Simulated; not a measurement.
# The cost of calculations on CHAlFSi

CHAlFSi (SMILES [C-]#[Si][AlH][F]) has 5 atoms, and is taken here with a charge of −1 and with spin multiplicity 1. A run at the r²SCAN-D4/def2-SVPD level (99 basis functions) finished in 1.2 s, on 1 thread of an Intel Xeon 6975P-C (Granite Rapids). Every run below took under ten seconds.

Neighbour distances: Al–Si 2.36 Å, Al–F 1.73 Å, Si–C 1.70 Å, Al–H 1.71 Å. Single points, computed with an electronic-structure code. Each one ran with 1 thread of an Intel Xeon 6975P-C (Granite Rapids).

| Method | Basis | Energy (hartree) | HOMO–LUMO gap (eV) | Wall time | Notes |
| --- | --- | --- | --- | --- | --- |
| r²SCAN-D4 | def2-SVPD (99 functions) | −670.03810 | 1.99 | 1.2 s | no search from other starts |
| HF | STO-3G (29 functions) | −660.19848 | – | 0.12 s |  |

No cost ratio is given, since the runs differ in settings.

The r²SCAN-D4/def2-SVPD run was launched with `dft run input.yaml --threads 1 --pin off --max-ram 2610MiB --events-out events.jsonl --progress --plain --runs-dir runs`.

Each time is the wall time of a single run on a host shared with other jobs, which makes it rough. The times of the program are those of a development build of December 2026. Unless noted, its times include a search for a lower state from other starts. The results hold for the settings shown, and need not be converged.
